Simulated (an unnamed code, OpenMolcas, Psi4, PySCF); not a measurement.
# The cost of calculations on SnSiH6O

SnSiH6O (SMILES [SiH3][O][SnH3]) has 9 atoms, and is taken here as neutral and with spin multiplicity 1. A run at the CCSD(T)/def2-SVP level (88 basis functions) needed 15 s in the unnamed code, on 1 thread of an Intel Xeon 6975P-C (Granite Rapids).

Neighbour distances: Sn–O 1.96 Å, Si–O 1.63 Å, Sn–H 1.70 Å, Si–H 1.49 Å. Single points, run with the unnamed code. Settings: def2-SVP (88 functions); core potential. Each run used 1 thread of an Intel Xeon 6975P-C (Granite Rapids).

| Method | Energy (hartree) | Correlation energy (hartree) | HOMO–LUMO gap (eV) | Wall time | Notes |
| --- | --- | --- | --- | --- | --- |
| PBE | −582.22093 | – | 5.35 | 4.5 s |  |
| revPBE | −582.42758 | – | 5.45 | 4.8 s |  |
| r²SCAN | −582.48837 | – | 6.09 | 7.8 s |  |
| HF | −580.50461 | – | 14.29 | 2.1 s |  |
| B3LYP | −582.57503 | – | 7.21 | 5.1 s |  |
| HSE06 | −582.25791 | – | 6.90 | 6.3 s |  |
| PBE0 | −582.27040 | – | 7.67 | 5.4 s |  |
| PBE-QIDH | −581.87754 | – | – | 7.5 s | 10 frozen orbitals |
| MP2 | −580.91148 | −0.40687 | – | 2.5 s | 10 frozen orbitals |
| RPA@PBE | −581.17996 | −0.72175 | – | 8.7 s | 10 frozen orbitals |
| CCSD(T) | −580.96648 | −0.46187 | – | 15 s | 10 frozen orbitals |

On like hardware and at like settings, PBE-QIDH took about 1.7 times as long as PBE, MP2 about 0.54 times and RPA@PBE about 1.9 times. A ratio under one can come from fewer iterations or a quieter host. No ratio to PBE is drawn for CCSD(T), since the runs differ in settings. MP2 gives 88 % of the correlation energy of CCSD(T).

The geometry is the same as above. Single points, run with Psi4 1.11. Settings: def2-SVP (88 functions); core potential.

| Method | Energy (hartree) | Correlation energy (hartree) | HOMO–LUMO gap (eV) | Dipole (D) | Hardware | Notes |
| --- | --- | --- | --- | --- | --- | --- |
| SVWN5 | −580.38634 | – | 5.16 | 2.05 | 1 thread, Intel Xeon 6975P-C (Granite Rapids) | also forces |
| M06-L | −582.62881 | – | 6.30 | 2.13 | 1 thread, Intel Xeon 6975P-C (Granite Rapids) | also forces |
| HF | −580.50461 | – | 14.29 | 2.29 | 1 thread, Intel Xeon Platinum 8375C (Ice Lake) | also forces |
| HSE06 | −582.29165 | – | 6.88 | 2.12 | 1 thread, Intel Xeon 6975P-C (Granite Rapids) | also forces |
| DSD-PBEP86 | −581.57685 | – | – | – | 1 thread, Intel Xeon 6975P-C (Granite Rapids) | 10 frozen orbitals; density fitting for correlation |
| MP2 | −580.91148 | −0.40687 | – | – | 1 thread, Intel Xeon Platinum 8375C (Ice Lake) | 10 frozen orbitals |
| MP3 | −580.94163 | −0.43702 | – | – | 1 thread, Intel Xeon 6975P-C (Granite Rapids) | 10 frozen orbitals |
| CCSD(T) | −580.96648 | −0.46187 | – | – | 1 thread, Intel Xeon 6975P-C (Granite Rapids) | 10 frozen orbitals |

MP2 gives 88 % of the correlation energy of CCSD(T).

The geometry is the same as above. Single points, computed with PySCF 2.14.0. Settings: core potential.

| Method | Basis | Energy (hartree) | Correlation energy (hartree) | HOMO–LUMO gap (eV) | Dipole (D) | Hardware | Notes |
| --- | --- | --- | --- | --- | --- | --- | --- |
| PBE | def2-SVP (88 functions) | −582.22093 | – | 5.35 | 2.05 | 1 thread, Arm Neoverse V1 |  |
| r²SCAN | def2-SVP (88 functions) | −582.48836 | – | 6.09 | 2.13 | 1 thread, Arm Neoverse V1 |  |
| HF | def2-SVP (88 functions) | −580.50461 | – | 14.29 | 2.29 | 1 thread, Intel Xeon at 2.7 GHz | also forces |
| B3LYP | def2-SVP (88 functions) | −582.57503 | – | 7.21 | 2.11 | 1 thread, Arm Neoverse V1 |  |
| B2PLYP | def2-SVP (88 functions) | −581.99950 | – | – | – | 1 thread, Arm Neoverse V1 | 10 frozen orbitals |
| MP2 | ccECP-cc-pVDZ (69 functions) | −26.69374 | −0.37438 | – | – | 1 thread, Intel Xeon Platinum 8488C (Sapphire Rapids) |  |
| CCSD(T) | def2-SVP (88 functions) | −580.96648 | −0.46187 | – | – | 1 thread, Arm Neoverse V1 | 10 frozen orbitals |

The geometry is the same as above. Single points, computed with OpenMolcas 26.06. Settings: def2-SVP (88 functions); core potential. Each one ran with 1 thread of an Arm Neoverse N1.

| Method | Energy (hartree) | Correlation energy (hartree) | HOMO–LUMO gap (eV) | Dipole (D) | Notes |
| --- | --- | --- | --- | --- | --- |
| PBE | −582.22094 | – | 5.35 | 2.05 | also forces |
| r²SCAN | −582.48831 | – | 6.09 | 2.13 | also forces |
| HF | −580.50461 | – | 14.29 | 2.29 | also forces |
| PBE0 | −582.27040 | – | 7.67 | 2.14 | also forces |
| B2PLYP | −581.99950 | – | – | – | 10 frozen orbitals |
| MP2 | −580.91148 | −0.40687 | – | – | 10 frozen orbitals |
| CCSD(T) | −580.96648 | −0.46187 | – | – | 10 frozen orbitals |

MP2 gives 88 % of the correlation energy of CCSD(T).

The CCSD(T)/def2-SVP (unnamed code) run was launched with `dft run run.yaml --threads 1 --pin off --max-ram 3480MiB --events-out events.jsonl --progress --plain --runs-dir runs`.

Each time is the wall time of a single run on a host shared with other jobs, which makes it rough. The unnamed code was a development build of December 2026, and later builds may differ in speed. Unless noted, its times include a search for a lower state from other starts. Results belong to these settings; their convergence is not shown here.
